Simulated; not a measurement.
Timings for CH6BGaSe: LDA, CCSD(T) and more

CH6BGaSe (SMILES [BH2][GaH][Se]C) has 10 atoms, and is taken here as neutral and with spin multiplicity 1. A run at the CCSD(T)/def2-TZVPP level (242 basis functions) took 2.0 min, on 4 threads of an Intel Xeon Platinum 8488C (Sapphire Rapids). Every run below took under five minutes.

Neighbour distances include: Ga–Se 2.32 Å, C–Se 1.96 Å, Ga–B 2.07 Å, Ga–H 1.57 Å. Single points, run with an electronic-structure code. Each one ran with 4 threads of an Intel Xeon Platinum 8488C (Sapphire Rapids).

Method      Basis                       Energy (hartree)  Correlation energy (hartree)  HOMO–LUMO gap (eV)  Dipole (D)  Wall time  Notes
LDA         def2-TZVPP (242 functions)  −4385.83234       –                             2.13                –           1.1 s
revPBE-D4   def2-TZVPP (242 functions)  −4392.64586       –                             2.33                –           1.5 s
B97M-V      def2-TZVPP (242 functions)  −4392.18945       –                             2.79                –           6.0 s
r²SCAN-D4   def2-TZVPP (242 functions)  −4392.91848       –                             2.83                1.04        3.3 s      also forces
HSE06-D4    def2-TZVPP (242 functions)  −4392.36070       –                             3.49                –           2.8 s
PBE0-D4     def2-TZVPP (242 functions)  −4392.36345       –                             4.26                –           2.6 s
r²SCANh-D4  def2-TZVPP (242 functions)  −4392.90315       –                             3.54                –           3.6 s
PBE-QIDH    def2-TZVPP (242 functions)  −4391.69295       –                             –                   –           4.6 s      20 frozen orbitals
MP2         def2-QZVPP (472 functions)  −4390.59354       −1.34675                      –                   –           19 s       20 frozen orbitals
RPA@PBE     def2-TZVPP (242 functions)  −4390.36582       −1.27830                      –                   –           3.8 s      20 frozen orbitals
CCSD(T)     def2-TZVPP (242 functions)  −4390.00112       −0.84473                      –                   –           2.0 min    20 frozen orbitals

With matching settings and hardware, PBE-QIDH/def2-TZVPP took about 4.3 times as long as LDA/def2-TZVPP, RPA@PBE/def2-TZVPP about 3.6 times and CCSD(T)/def2-TZVPP about 110 times. No ratio to LDA/def2-TZVPP is drawn for r²SCAN-D4/def2-TZVPP or MP2/def2-QZVPP, since the runs differ in settings.

The CCSD(T)/def2-TZVPP run was launched with:
    dft run in.yaml --threads 4 --pin off --events-out ev --progress --plain --max-ram 10444MiB

Times are wall-clock times, each measured once on a host shared with other jobs, which makes it rough. The times of the program are those of a development build of December 2026. Unless noted, its times include a search for a lower state from other starts. The results hold for the settings shown, and need not be converged.
